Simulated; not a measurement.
# LuCd2 at 3 levels of theory: results, times and hardware

The system is a periodic cell of composition LuCd2. A relaxation of cell and atoms at the r²SCAN level (3 atoms, 12×12×14 k mesh) finished in 3.3 min, on 1 thread of an Arm Neoverse V2.

Starting cell: 3 atoms, edges of 4.866, 4.866 and 3.384 Å, angles of 90°, 90° and 120°, 23.13 Å³ per atom. Relaxations of cell and atoms, computed with an electronic-structure code. Settings: no spin polarisation.
- PBE (plane waves to 420 eV with PAW; 12×12×14 mesh): 2.7 min on 1 thread of an Arm Neoverse V2; relaxed volume 23.72 Å³/atom, no gap
- PBEsol (plane waves to 420 eV with PAW; 8×8×10 mesh): 6.8 s on 8 threads of an Intel Xeon Platinum 8488C (Sapphire Rapids); relaxed volume 22.36 Å³/atom, no gap
- r²SCAN (plane waves to 500 eV with PAW; 12×12×14 mesh): 3.3 min on 1 thread of an Arm Neoverse V2; relaxed volume 23.07 Å³/atom, no gap

No ratio to PBE is drawn for r²SCAN, since the runs differ in settings.

The r²SCAN run was launched with `dft run input.yaml --threads 1 --pin off --max-ram 2560MiB --backend cpu --events-out ev --progress --plain --runs-dir out`.

Each time is the wall time of a single run on a shared host, where other jobs can slow it. The program was a development build of December 2026, and later builds may differ in speed. Results belong to these settings; their convergence is not shown here.
